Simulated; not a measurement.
# How long does r²SCAN take for CdGa2Te4?

The system is a crystal of composition CdGa2Te4. A relaxation of cell and atoms at the r²SCAN+rVV10 level (7 atoms, 6×6×6 k mesh) took 1.8 min, on 4 threads of an Arm Neoverse V2. Every run below took under five minutes.

Starting cell: 7 atoms, space group R-3m, edges of 14.056 Å, angles of 17.4°, 31.05 Å³ per atom. Relaxation of cell and atoms, run with an electronic-structure code. Settings: plane waves to 500 eV with PAW; a 6×6×6 k mesh; no spin polarisation. r²SCAN+rVV10 took 1.8 min on 4 threads of an Arm Neoverse V2. Result: relaxed volume 31.47 Å³/atom, no gap.

Starting cell: 7 atoms, space group R-3m, edges of 6.248 Å, angles of 71°, 30.19 Å³ per atom. Relaxation of cell and atoms, computed with an electronic-structure code. Settings: plane waves to 420 eV with PAW; a 3×3×3 k mesh; no spin polarisation. PBE took 2.2 min on 1 thread of an Intel Xeon at 2.5 GHz (Skylake/Cascade Lake). Result: relaxed volume 33.65 Å³/atom, no gap.

The r²SCAN+rVV10 run was launched with `dft run input.yaml --threads 4 --pin off --max-ram 4608MiB --backend cpu --events-out ev --progress --plain --runs-dir out`.

Times are wall-clock times, each measured once on a host shared with other jobs, which makes it rough. The program was a development build of December 2026, and later builds may differ in speed. Results belong to these settings; their convergence is not shown here.
